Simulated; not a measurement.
# Ge13H20: results and run times by method

Ge13H20 has 33 atoms, and is taken here with a charge of +1 and with spin multiplicity 2. A run at the PBE0-D4/def2-TZVP level (744 basis functions) finished in 18 s, on one NVIDIA H100 GPU and 4 threads of an AMD EPYC 7R13 (Zen 3).

Neighbour distances: Ge–Ge 2.44 to 2.45 Å, Ge–H 1.56 Å. Single points, computed with an electronic-structure code. Settings: def2-TZVP (744 functions); unrestricted; no search from other starts; density fitting. Hardware for each run: one NVIDIA H100 GPU and 4 threads of an AMD EPYC 7R13 (Zen 3).

| Method | Energy (hartree) | Wall time | Notes |
| --- | --- | --- | --- |
| PBE-D4 | −27008.98751 | 13 s | started from an earlier run |
| BHLYP-D4 | −27012.83387 | 21 s | started from an earlier run |
| PBE0-D4 | −27009.69698 | 18 s |  |

No ratio to PBE-D4 is drawn for BHLYP-D4 or PBE0-D4, because of different settings or a start from an earlier run.

The PBE0-D4 run was launched with `dft run in.yaml --threads 4 --pin off --events-out ev --progress --plain --max-ram 66560MiB --backend cuda --devices 0, --max-vram 37GiB`.

Times are wall-clock times, each measured once on a shared host, where other jobs can slow it. Other jobs may have used the GPU too. The program was a development build of December 2026, and later builds may differ in speed. Results belong to these settings; their convergence is not shown here.
